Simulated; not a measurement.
How long does HSE06 take for AgSi8O16?

The system is a supercell of composition AgSi8O16 with a charge of +1 per cell. A run at the HSE06 level (25 atoms, 1×1×1 shifted k mesh) finished in 11 s, on 8 threads of an Arm Neoverse V2, building on an earlier run. Every run below took under a minute.

Cell: 25 atoms, edges of 8.726, 8.726 and 7.186 Å, angles of 65.7°, 65.7° and 48.6°, 14.65 Å³ per atom. Single points with forces, run with an electronic-structure code. Settings: a 1×1×1 shifted k mesh; no spin polarisation. Each run used 8 threads of an Arm Neoverse V2.

Method  Basis                         Gap (eV)  Largest force (eV/Å)  Wall time  Notes
PBE     PAW (an earlier set), 550 eV  4.25      0.023                 2.2 s
r²SCAN  PAW (an earlier set), 500 eV  4.77      0.286                 2.9 s
HSE06   PAW (an earlier set), 420 eV  6.21      0.341                 11 s       started from an earlier run; also populations and analysis of states

No ratio to PBE is drawn for r²SCAN or HSE06, since the runs differ in settings.

The HSE06 run was launched with:
    dft run input.yaml --threads 8 --pin off --max-ram 19783MiB --backend cpu --events-out ev --progress --plain --runs-dir out

Times are wall-clock times, each measured once on a shared host, where other jobs can slow it. The program was a development build of December 2026, and later builds may differ in speed. Gaps lie between the cell's highest filled and lowest empty level on the k mesh. The 1×1×1 mesh is coarse, and a denser one would cost more. The results hold for the settings shown, and need not be converged.
